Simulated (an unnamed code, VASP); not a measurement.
# TlSbS2 at 2 levels of theory: results, times and hardware

The system is a crystal of composition TlSbS2. A relaxation of the atoms at the r²SCAN level (8 atoms, 7×6×3 k mesh) finished in 1.7 min in the unnamed code, on 2 threads of an Arm Neoverse V2, building on an earlier run.

Starting cell: 8 atoms, space group Cmmm, edges of 4.101, 4.415 and 11.772 Å, angles of 90°, 26.64 Å³ per atom. Relaxation of the atoms, run with the unnamed code. Further output: DOS, Bader charges, populations and fields on a grid. Settings: plane waves to 500 eV with PAW; a 7×6×3 k mesh; no spin polarisation; started from an earlier run. r²SCAN took 1.7 min on 2 threads of an Arm Neoverse V2. Result: no gap.

Another cell: 8 atoms, space group Cmmm, edges of 4.080, 4.392 and 11.712 Å, angles of 90°, 26.23 Å³ per atom. Single point with forces and stress, run with VASP 6.6.1. Settings: plane waves to 500 eV with PAW (S, Sb, Tl_d); an 8×8×3 k mesh; no spin polarisation; PBE. Result: no gap, pressure 7.2 GPa, largest force 0.485 eV/Å.

The r²SCAN run was launched with `dft run input.yaml --threads 2 --pin off --max-ram 2560MiB --backend cpu --events-out ev --progress --plain --runs-dir out`.

Each time is the wall time of a single run on a host shared with other jobs, which makes it rough. The times of the unnamed code are those of a development build of December 2026. Results belong to these settings; their convergence is not shown here.
